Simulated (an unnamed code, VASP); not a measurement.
# Timings for W15FeSe32: PBEsol, HSE06 and more

The system is a slab of composition W15FeSe32. A run at the HSE06 level (48 atoms, 1×1×1 k mesh) finished in 2.1 min in the unnamed code, on one NVIDIA GB200 GPU and 8 threads of an Arm Neoverse V2.

Cell: 48 atoms, edges of 13.081, 13.081 and 18.000 Å, angles of 90°, 90° and 120°. Single points with forces, populations and analysis of states, run with the unnamed code. Settings: a 1×1×1 k mesh; spin-polarised. Each run used one NVIDIA GB200 GPU and 8 threads of an Arm Neoverse V2.

| Method | Basis | Gap (eV) | Largest force (eV/Å) | Net moment (μB) | Wall time |
| --- | --- | --- | --- | --- | --- |
| r²SCAN | PAW, 500 eV | 0.44 | 0.242 | 2.00 | 14 s |
| HSE06 | PAW, 420 eV | – | 0.358 | – | 2.1 min |

No ratio is drawn from the two times, since the runs differ in settings. At one k point in this cell, the results of HSE06 may be off.

The cell is the same as above. Single points with forces, stress and populations, run with VASP 6.6.1. Settings: a 1×1×1 k mesh; spin-polarised.

| Method | Basis | Largest force (eV/Å) | Net moment (μB) | Hardware | Notes |
| --- | --- | --- | --- | --- | --- |
| PBEsol | PAW (Fe, Se, W_sv), 520 eV | 0.066 | 1.99 | 1 × NVIDIA H100 + 4 MPI ranks, AMD EPYC 7R13 (Zen 3) |  |
| r²SCAN | PAW (Fe, Se, W_sv), 580 eV | 0.263 | 2.00 | 1 MPI rank, AMD EPYC (Zen 5) | also fields on a grid |

The HSE06 run was launched with `dft run in.yaml --threads 8 --pin off --max-ram 118750MiB --runs-dir r --events-out ev --progress --plain --backend cuda --devices 0, --max-vram 170GiB`.

Each time is the wall time of a single run on a host shared with other jobs, which makes it rough. Other jobs may have used the GPU too. The times of the unnamed code are those of a development build of December 2026. With spin, its times can include a search for a lower state. Gaps lie between the cell's highest filled and lowest empty level on the k mesh. The results hold for the settings shown, and need not be converged.
